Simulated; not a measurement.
# The cost of calculations on LaRe2Si2

The system is a crystal of composition LaRe2Si2. A run at the r²SCAN level (5 atoms, 12×12×12 k mesh) took 79 s, on 1 thread of an Arm Neoverse V2. Every run below took under five minutes.

Cell: 5 atoms, space group R-3m, edges of 6.682 Å, angles of 36.9°, 19.23 Å³ per atom. Single points with forces and stress, computed with an electronic-structure code. Settings: a 12×12×12 k mesh; no spin polarisation. Hardware for each run: 1 thread of an Arm Neoverse V2.
- PBE (plane waves to 420 eV with PAW; also bands on a path, DOS, Bader charges, populations and fields on a grid): 2.4 min; no gap, pressure 0.0 GPa, largest force 0.002 eV/Å
- r²SCAN (plane waves to 500 eV with PAW): 79 s; no gap, pressure −1.8 GPa, largest force 0.319 eV/Å

No cost ratio is given, since the runs differ in settings.

The r²SCAN run was launched with `dft run input.yaml --threads 1 --pin off --max-ram 2560MiB --backend cpu --events-out ev --progress --plain --runs-dir out`.

Each time is the wall time of a single run on a host shared with other jobs, which makes it rough. The times of the program are those of a development build of December 2026. The results hold for the settings shown, and need not be converged.
